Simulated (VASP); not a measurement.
# How long does r²SCAN take for F?

The system is a crystal of composition F. A run at the r²SCAN level (2 atoms, 12×12×12 k mesh) needed 58 s in VASP, with 1 MPI rank on an Intel Xeon 6975P-C (Granite Rapids). Every run below took under five minutes.

Cell: 2 atoms, space group Fd-3m, edges of 3.426 Å, angles of 60°, 14.21 Å³ per atom. Single points, computed with VASP 6.6.1. Settings: plane waves to 520 eV with PAW (F); no spin polarisation. Hardware for each run: 1 MPI rank on an Intel Xeon 6975P-C (Granite Rapids).

| Method | k mesh | Gap (eV) | Pressure (GPa) | Wall time |
| --- | --- | --- | --- | --- |
| PBE | 38×38×38 | none | 0.3 | 3.1 min |
| r²SCAN | 12×12×12 | none | −1.9 | 58 s |

No cost ratio is given, since the runs differ in settings. The time of r²SCAN includes a first step with PBE, which took 7.7 s. A busy host probably lengthened the run of PBE.

Each step of the r²SCAN run was launched with `mpirun -np 1 vasp_std > vasp.out`.

Times are wall-clock times, each measured once on a host shared with other jobs, which makes it rough. Results belong to these settings; their convergence is not shown here.
